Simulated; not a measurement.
# BPH5F at 2 levels of theory: results, times and hardware

BPH5F has 8 atoms, and is taken here as neutral and with spin multiplicity 1. A geometry optimisation at the BHLYP-D4/def2-mTZVP level (75 basis functions) took 54 s, on 1 thread of an Intel Xeon Platinum 8175M (Skylake). Every run below took under a minute.

Neighbour distances at the start: B–F 1.32 Å, P–H 1.41 to 1.42 Å, B–H 1.18 Å. No bond of normal length joins BH2F and PH3, which come within 1.87 Å. Geometry optimisation, run with an electronic-structure code. Settings: def2-mTZVP (75 functions). BHLYP-D4 took 54 s on 1 thread of an Intel Xeon Platinum 8175M (Skylake). Result: energy −469.06411 hartree, dipole 1.06 D.

Neighbour distances at the start: B–F 1.33 Å, P–H 1.42 Å, B–H 1.20 Å. No bond of normal length joins BH2F and PH3, which come within 2.13 Å. Geometry optimisation, run with an electronic-structure code. Settings: 6-31G* (59 functions). r²SCAN-D4 took 37 s on 1 thread of an Arm Neoverse V1. Result: energy −468.94241 hartree, dipole 0.80 D.

The BHLYP-D4/def2-mTZVP run was launched with `dft run input.yaml --threads 1 --pin off --max-ram 2048MiB --backend cpu --events-out ev --progress --plain --runs-dir out`.

Times are wall-clock times, each measured once on a shared host, where other jobs can slow it. The times of the program are those of a development build of December 2026. Unless noted, its times include a search for a lower state from other starts. The results hold for the settings shown, and need not be converged.
